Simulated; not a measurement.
What PBE and B2PLYP cost for C4H9NOS

C4H9NOS (SMILES CN(C)C.O=C=S) has 16 atoms, and is taken here as neutral and with spin multiplicity 1. A run at the B2PLYP/def2-TZVPP level needed 15 s, on 4 threads of an Arm Neoverse V1.

Neighbour distances: C–S 1.56 Å, C–O 1.15 Å, C–N 1.44 Å, C–H 1.09 to 1.11 Å. No bond of normal length joins C3H9N and COS, which come within 3.01 Å. Single points, run with an electronic-structure code. Settings: def2-TZVPP. Hardware for each run: 4 threads of an Arm Neoverse V1.

Method     Energy (hartree)  Wall time  Notes
LDA        −682.30714        2.7 s
PBE-D4     −685.62627        4.2 s
r²SCAN-D4  −685.95484        7.6 s
B3LYP-D4   −686.18784        6.2 s
PBE0-D4    −685.67287        6.0 s
ωB97M-V    −685.99381        16 s
B2PLYP     −685.77899        15 s       11 frozen orbitals

On like hardware and at like settings, r²SCAN-D4 took about 1.8 times as long as PBE-D4, ωB97M-V about 3.8 times and B2PLYP about 3.5 times.

The B2PLYP run was launched with:
    dft run input.yaml --threads 4 --pin off --max-ram 10240MiB --backend cpu --events-out ev --progress --plain --runs-dir out

Each time is the wall time of a single run on a shared host, where other jobs can slow it. The times of the program are those of a development build of December 2026. Unless noted, its times include a search for a lower state from other starts. Results belong to these settings; their convergence is not shown here.
